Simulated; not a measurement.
# How long does CCSDTQ take for GaAlHF?

GaAlHF has 4 atoms, and is taken here as neutral and with spin multiplicity 1. A run at the CCSDTQ/cc-pVDZ level (64 basis functions) finished in 61 s, on one NVIDIA H100 GPU and 2 threads of an AMD EPYC 7R13 (Zen 3).

Neighbour distances: Ga–Al 2.75 Å, Ga–F 1.77 Å, Al–H 1.65 Å. Single points, run with an electronic-structure code.

| Method | Basis | Energy (hartree) | Correlation energy (hartree) | Wall time | Hardware | Notes |
| --- | --- | --- | --- | --- | --- | --- |
| PBE | cc-pVDZ (64 functions) | −2267.18194 | – | 3.9 s | 1 thread, AMD EPYC 7R13 (Zen 3) | unrestricted |
| r²SCAN | cc-pVDZ (64 functions) | −2267.61474 | – | 14 s | 1 thread, AMD EPYC 7R13 (Zen 3) | unrestricted |
| HF | cc-pVDZ (64 functions) | −2265.16487 | – | 5.5 s | 1 thread, AMD EPYC 7R13 (Zen 3) | unrestricted |
| B3LYP | cc-pVDZ (64 functions) | −2267.77870 | – | 3.1 s | 1 thread, AMD EPYC 7R13 (Zen 3) | unrestricted |
| PBE0 | cc-pVDZ (64 functions) | −2267.23841 | – | 3.9 s | 1 thread, AMD EPYC 7R13 (Zen 3) | unrestricted |
| ωB97M-V | cc-pVDZ (64 functions) | −2267.56011 | – | 10 s | 1 thread, AMD EPYC 7R13 (Zen 3) | unrestricted |
| B2PLYP | cc-pVDZ (64 functions) | −2267.09711 | – | 6.5 s | 1 thread, AMD EPYC 7R13 (Zen 3) | 20 frozen orbitals; unrestricted |
| RPA@PBE | cc-pVDZ (64 functions) | −2265.62635 | −0.50621 | 8.0 s | 1 thread, AMD EPYC 7R13 (Zen 3) | 20 frozen orbitals; unrestricted |
| CCSD(T) | cc-pVDZ (64 functions) | −2265.49822 | −0.33335 | 16 s | 1 thread, AMD EPYC 7R13 (Zen 3) | 20 frozen orbitals; unrestricted |
| CCSD(T) | cc-pVTZ (121 functions) | −2265.69946 | −0.41994 | 20 s | 1 × NVIDIA H100 + 2 threads, AMD EPYC 7R13 (Zen 3) | 20 frozen orbitals; unrestricted |
| CCSDT(Q) | cc-pVDZ (64 functions) | −2265.50046 | −0.33559 | 9.0 s | 1 × NVIDIA H100 + 2 threads, AMD EPYC 7R13 (Zen 3) | 20 frozen orbitals; unrestricted |
| CCSDTQ | cc-pVDZ (64 functions) | −2265.50046 | −0.33685 | 61 s | 1 × NVIDIA H100 + 2 threads, AMD EPYC 7R13 (Zen 3) | 20 frozen orbitals |

No ratio to PBE/cc-pVDZ is drawn for the higher levels, because of different hardware or settings or searches for a lower state. ⟨S²⟩ of the unrestricted determinant reaches 0.33, against 0.00 for a pure spin state. CCSDT(Q)/cc-pVDZ lies 2.24 millihartree below CCSD(T)/cc-pVDZ. The T1 diagnostic reaches 0.063, so coupled cluster is less dependable here than usual.

Another geometry was used too. Neighbour distances: Ga–Al 2.72 Å, Ga–F 1.84 Å, Al–H 1.76 Å. The geometry need not be a minimum. Single points, computed with an electronic-structure code. Settings: cc-pVDZ (64 functions). Each one ran with 1 thread of an Arm Neoverse V1.

| Method | Energy (hartree) | Correlation energy (hartree) | Wall time | Notes |
| --- | --- | --- | --- | --- |
| PBE | −2267.18425 | – | 2.5 s | unrestricted |
| MP2 | −2265.49533 | −0.33400 | 1.2 s | no frozen orbitals |
| MRCISD+Q(8,8) | −2265.49875 | – | 73 s | frozen core |

On like hardware and at like settings, MRCISD+Q(8,8) took about 60 times as long as MP2.

The CCSDTQ/cc-pVDZ run was launched with `dft run in.yaml --threads 2 --pin off --events-out ev --progress --plain --max-ram 24576MiB --backend cuda --devices 0, --max-vram 18GiB`.

Each time is the wall time of a single run on a host shared with other jobs, which makes it rough. Other jobs may have used the GPU too. The times of the program are those of a development build of December 2026. Unless noted, its times include a search for a lower state from other starts. The results hold for the settings shown, and need not be converged.
